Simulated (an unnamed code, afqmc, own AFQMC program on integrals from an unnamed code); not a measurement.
GeSiH at 13 levels of theory: results, times and hardware

GeSiH has 3 atoms, and is taken here with a charge of +1 and with spin multiplicity 3, which need not be its ground state. A run at the CCSD(T)/def2-QZVPP level (189 basis functions) finished in 24 s in the unnamed code, on one NVIDIA H100 GPU and 1 thread of an AMD EPYC 7R13 (Zen 3).

Neighbour distances: Ge–Si 2.39 Å, Ge–H 1.59 Å. Single points, computed with the unnamed code. Settings: unrestricted.

Method    Basis                       Energy (hartree)  Correlation energy (hartree)  Wall time  Hardware                                            Notes
LDA       cc-pVDZ (50 functions)      −2362.34203       –                             1.1 s      1 thread, AMD EPYC 7R13 (Zen 3)
PBE       cc-pVDZ (50 functions)      −2366.21598       –                             2.7 s      1 thread, AMD EPYC 7R13 (Zen 3)
r²SCAN    cc-pVDZ (50 functions)      −2366.63053       –                             5.0 s      1 thread, AMD EPYC 7R13 (Zen 3)
HF        cc-pVDZ (50 functions)      −2364.50391       –                             1.6 s      1 thread, AMD EPYC 7R13 (Zen 3)
B3LYP     cc-pVDZ (50 functions)      −2366.74146       –                             2.1 s      1 thread, AMD EPYC 7R13 (Zen 3)
PBE0      cc-pVDZ (50 functions)      −2366.28897       –                             2.2 s      1 thread, AMD EPYC 7R13 (Zen 3)
ωB97M-V   cc-pVDZ (50 functions)      −2366.53795       –                             9.0 s      1 thread, AMD EPYC 7R13 (Zen 3)
B2PLYP    cc-pVDZ (50 functions)      −2366.13279       –                             3.0 s      1 thread, AMD EPYC 7R13 (Zen 3)                     19 frozen orbitals
RPA@PBE   cc-pVDZ (50 functions)      −2364.74082       −0.27104                      4.0 s      1 thread, AMD EPYC 7R13 (Zen 3)                     19 frozen orbitals
CCSD(T)   cc-pVDZ (50 functions)      −2364.66282       −0.15891                      6.0 s      1 thread, AMD EPYC 7R13 (Zen 3)                     19 frozen orbitals
CCSD(T)   def2-QZVPP (189 functions)  −2364.78348       −0.19235                      24 s       1 × NVIDIA H100 + 1 thread, AMD EPYC 7R13 (Zen 3)   19 frozen orbitals
CCSDT(Q)  cc-pVDZ (50 functions)      −2364.66554       −0.16163                      23 s       1 thread, AMD EPYC 7R13 (Zen 3)                     19 frozen orbitals
CCSDTQ    cc-pVDZ (50 functions)      −2364.66554       −0.16163                      35 s       1 × NVIDIA H100 + 2 threads, AMD EPYC 7R13 (Zen 3)  19 frozen orbitals

No ratio to PBE/cc-pVDZ is drawn for the higher levels, because of different hardware or settings or searches for a lower state. ⟨S²⟩ of the unrestricted determinant reaches 2.17, against 2.00 for a pure spin state. CCSDTQ/cc-pVDZ lies 2.72 millihartree below CCSD(T)/cc-pVDZ. The T1 diagnostic reaches 0.059, so coupled cluster is less dependable here than usual.

The geometry is the same as above. Single point, computed with afqmc (an in-house AFQMC program). Settings: cc-pVDZ (50 functions); unrestricted; 8 correlated electrons; integrals made beforehand. AFQMC/HF (phaseless, with the HF trial state; statistical error 0.82 millihartree) result: energy −2364.66137 hartree.

The CCSD(T)/def2-QZVPP run was launched with:
    dft run in.yaml --threads 1 --pin off --events-out ev --progress --plain --max-ram 24576MiB --backend cuda --devices 0, --max-vram 18GiB

Each time is the wall time of a single run on a host shared with other jobs, which makes it rough. Other jobs may have used the GPU too. The times of the unnamed code are those of a development build of December 2026. Unless noted, its times include a search for a lower state from other starts. The results hold for the settings shown, and need not be converged.
